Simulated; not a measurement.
# Timings for C7H8: PBE, CCSD(T) and more

C7H8 has 15 atoms, and is taken here with a charge of +1 and with spin multiplicity 2. A run at the CCSD(T)/def2-TZVPP level (329 basis functions) finished in 31 s, on one NVIDIA H100 GPU and 2 threads of an AMD EPYC 7R13 (Zen 3). Every run below took under a minute.

Neighbour distances: C–C 1.51 to 1.54 Å, C–H 1.08 to 1.09 Å. Single points, computed with an electronic-structure code. Settings: unrestricted. Each run used one NVIDIA H100 GPU and 2 threads of an AMD EPYC 7R13 (Zen 3).

| Method | Basis | Energy (hartree) | Correlation energy (hartree) | Wall time | Notes |
| --- | --- | --- | --- | --- | --- |
| PBE-D4 | def2-TZVPP (329 functions) | −270.89840 | – | 5.5 s |  |
| r²SCAN-D4 | def2-TZVPP (329 functions) | −271.08563 | – | 5.5 s |  |
| B3LYP-D4 | def2-TZVPP (329 functions) | −271.25621 | – | 4.3 s |  |
| PBE0-D4 | def2-TZVPP (329 functions) | −270.93255 | – | 4.0 s |  |
| ωB97M-V | def2-TZVPP (329 functions) | −271.12242 | – | 13 s |  |
| B2PLYP | def2-TZVPP (329 functions) | −270.98557 | – | 4.2 s | 7 frozen orbitals |
| MP2 | def2-QZVPP (639 functions) | −270.62041 | −1.17886 | 15 s | 7 frozen orbitals |
| CCSD(T) | def2-TZVPP (329 functions) | −270.63227 | −1.20234 | 31 s | 7 frozen orbitals |

No ratio to PBE-D4/def2-TZVPP is drawn for the higher levels, because of different settings or searches for a lower state.

The CCSD(T)/def2-TZVPP run was launched with `dft run in.yaml --threads 2 --pin off --events-out ev --progress --plain --max-ram 22528MiB --backend cuda --devices 0, --max-vram 18GiB`.

Each time is the wall time of a single run on a host shared with other jobs, which makes it rough. Other jobs may have used the GPU too. The times of the program are those of a development build of December 2026. Unless noted, its times include a search for a lower state from other starts. Results belong to these settings; their convergence is not shown here.
